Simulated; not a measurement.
# C2H3F2GeO: results and run times by method

C2H3F2GeO (SMILES CC#[O+].[F][Ge][F]) has 9 atoms, and is taken here with a charge of +1 and with spin multiplicity 1. A run at the RPA@PBE/cc-pVTZ level (235 basis functions) needed 20 s, on 1 thread of an Intel Xeon at 2.7 GHz. Every run below took under a minute.

Neighbour distances: Ge–F 1.83 to 1.86 Å, C–O 1.12 Å, C–C 1.37 Å, C–H 1.10 Å. No bond of normal length joins C2H3O and GeF2, which come within 2.10 Å. Single points, computed with an electronic-structure code. Settings: cc-pVTZ (235 functions). Each one ran with 1 thread of an Intel Xeon at 2.7 GHz.

| Method | Energy (hartree) | Correlation energy (hartree) | Wall time | Notes |
| --- | --- | --- | --- | --- |
| PBE-D3(BJ) | −2429.22202 | – | 5.1 s |  |
| LC-ωPBE | −2429.39207 | – | 7.5 s |  |
| RPA@PBE | −2428.35014 | −1.87305 | 20 s | 14 frozen orbitals |

At the same numerical settings on the same kind of machine, RPA@PBE took about 3.8 times as long as PBE-D3(BJ). No ratio to PBE-D3(BJ) is drawn for LC-ωPBE, since the runs differ in settings.

The RPA@PBE run was launched with `dft run input.yaml --threads 1 --pin off --max-ram 2610MiB --events-out events.jsonl --progress --plain --runs-dir runs`.

Times are wall-clock times, each measured once on a shared host, where other jobs can slow it. The times of the program are those of a development build of December 2026. Unless noted, its times include a search for a lower state from other starts. The results hold for the settings shown, and need not be converged.
